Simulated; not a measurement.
# Mo2Se4 at 8 levels of theory: results, times and hardware

Mo2Se4 has 6 atoms, and is taken here with a charge of +1 and with spin multiplicity 2. A run at the RPA@PBE/def2-TZVP level (272 basis functions) finished in 25 s, on 4 threads of an Intel Xeon Platinum 8259CL (Cascade Lake), building on an earlier run. Every run below took under five minutes.

Neighbour distances: Mo–Mo 2.74 Å, Mo–Se 2.23 to 2.42 Å. Single points, run with an electronic-structure code. Settings: unrestricted; no search from other starts. Each one ran with 4 threads of an Intel Xeon Platinum 8259CL (Cascade Lake).

| Method | Basis | Energy (hartree) | Correlation energy (hartree) | Wall time | Notes |
| --- | --- | --- | --- | --- | --- |
| PBE-D4 | def2-TZVP (272 functions) | −9741.27735 | – | 16 s | core potential; started from an earlier run; also forces |
| r²SCAN-D4 | def2-TZVP (272 functions) | −9742.64789 | – | 41 s | core potential; started from an earlier run |
| HF | STO-3G (126 functions) | −17366.28553 | – | 24 s |  |
| B3LYP-D4 | def2-TZVP (272 functions) | −9742.78962 | – | 42 s | core potential; started from an earlier run |
| PBE0-D4 | def2-TZVP (272 functions) | −9741.44179 | – | 46 s | core potential; started from an earlier run |
| r²SCANh-D4 | def2-TZVP (272 functions) | −9742.57477 | – | 68 s | core potential; started from an earlier run |
| MP2 | def2-TZVP (272 functions) | −9736.19592 | −1.85084 | 55 s | 36 frozen orbitals; core potential; started from an earlier run |
| RPA@PBE | def2-TZVP (272 functions) | −9736.95120 | −2.82838 | 25 s | 36 frozen orbitals; core potential; started from an earlier run |

No ratio to PBE-D4/def2-TZVP is drawn for the higher levels, since the runs differ in settings. ⟨S²⟩ of the unrestricted determinant reaches 4.11, against 0.75 for a pure spin state.

The RPA@PBE/def2-TZVP run was launched with `dft run in.yaml --threads 4 --pin off --events-out ev --progress --plain --max-ram 4787MiB`.

Times are wall-clock times, each measured once on a shared host, where other jobs can slow it. The program was a development build of December 2026, and later builds may differ in speed. The results hold for the settings shown, and need not be converged.
